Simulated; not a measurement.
# What PBE and r²SCAN cost for TiMoB4

The system is a crystal of composition TiMoB4. A run at the r²SCAN level (6 atoms, 15×15×6 k mesh) finished in 73 s, on 1 thread of an Arm Neoverse V2.

Cell: 6 atoms, space group P6/mmm, edges of 3.052, 3.052 and 6.427 Å, angles of 90°, 90° and 120°, 8.64 Å³ per atom. Single points with forces, stress, bands on a path, DOS, Bader charges and populations, computed with an electronic-structure code. Settings: a 15×15×6 k mesh; no spin polarisation. Each run used 1 thread of an Arm Neoverse V2.

| Method | Basis | Gap (eV) | Pressure (GPa) | Largest force (eV/Å) | Wall time | Notes |
| --- | --- | --- | --- | --- | --- | --- |
| PBE | PAW, 420 eV | none | 0.0 | 0.001 | 57 s | also fields on a grid |
| PBEsol | PAW, 420 eV | none | −5.9 | 0.018 | 57 s | also fields on a grid |
| r²SCAN | PAW, 500 eV | none | −2.2 | 0.018 | 73 s |  |

No ratio to PBE is drawn for r²SCAN, since the runs differ in settings.

The r²SCAN run was launched with `dft run input.yaml --threads 1 --pin off --max-ram 2560MiB --backend cpu --events-out ev --progress --plain --runs-dir out`.

Times are wall-clock times, each measured once on a host shared with other jobs, which makes it rough. The times of the program are those of a development build of December 2026. Results belong to these settings; their convergence is not shown here.
